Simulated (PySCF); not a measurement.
# C6H10FN at 2 levels of theory: results, times and hardware

C6H10FN (SMILES CC=NC=C(F)CC) has 18 atoms, and is taken here as neutral and with spin multiplicity 1. An NMR calculation at the PBE0/pcSseg-1 level (186 basis functions) took 36 s in PySCF, on 1 thread of an Arm Neoverse V1.

Neighbour distances: C–F 1.35 Å, C–N 1.27 to 1.37 Å, C–C 1.33 to 1.53 Å, C–H 1.09 to 1.10 Å. NMR calculations with field gradients, computed with PySCF 2.14.0 (with in-house routines). Settings: density fitting. Each run used 1 thread of an Arm Neoverse V1.
- KT3 (cc-pVDZ, 162 functions; also a triplet excitation): 36 s; mean C shielding 115.0 ppm, mean H shielding 28.93 ppm, HOMO–LUMO gap 3.94 eV
- PBE0 (pcSseg-1, 186 functions; also fields on a grid): 36 s; mean C shielding 97.4 ppm, mean H shielding 28.66 ppm, HOMO–LUMO gap 5.87 eV

No cost ratio is given, since the runs differ in settings.

Times are wall-clock times, each measured once on a host shared with other jobs, which makes it rough. The results hold for the settings shown, and need not be converged.
